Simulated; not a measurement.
# How long does r²SCAN take for C3H10GeOSi?

C3H10GeOSi (SMILES [GeH3][SiH2]OC1CC1) has 16 atoms, and is taken here as neutral and with spin multiplicity 1. A run at the r²SCAN-D4/def2-SVP level (156 basis functions) took 2.0 s, on 4 threads of an Arm Neoverse V2. Every run below took under ten seconds.

Neighbour distances include: Ge–Si 2.31 Å, Si–O 1.62 Å, C–O 1.38 Å, C–C 1.49 to 1.50 Å. Single points, run with an electronic-structure code. Each run used 4 threads of an Arm Neoverse V2.

| Method | Basis | Energy (hartree) | Wall time | Notes |
| --- | --- | --- | --- | --- |
| r²SCAN-D4 | def2-SVP (156 functions) | −2561.39374 | 2.0 s | no search from other starts |
| HF | STO-3G (57 functions) | −2529.24862 | 0.20 s |  |

No cost ratio is given, since the runs differ in settings.

The r²SCAN-D4/def2-SVP run was launched with `dft run input.yaml --threads 4 --pin off --max-ram 7830MiB --events-out events.jsonl --progress --plain --runs-dir runs`.

Times are wall-clock times, each measured once on a host shared with other jobs, which makes it rough. The program was a development build of December 2026, and later builds may differ in speed. Unless noted, its times include a search for a lower state from other starts. Results belong to these settings; their convergence is not shown here.
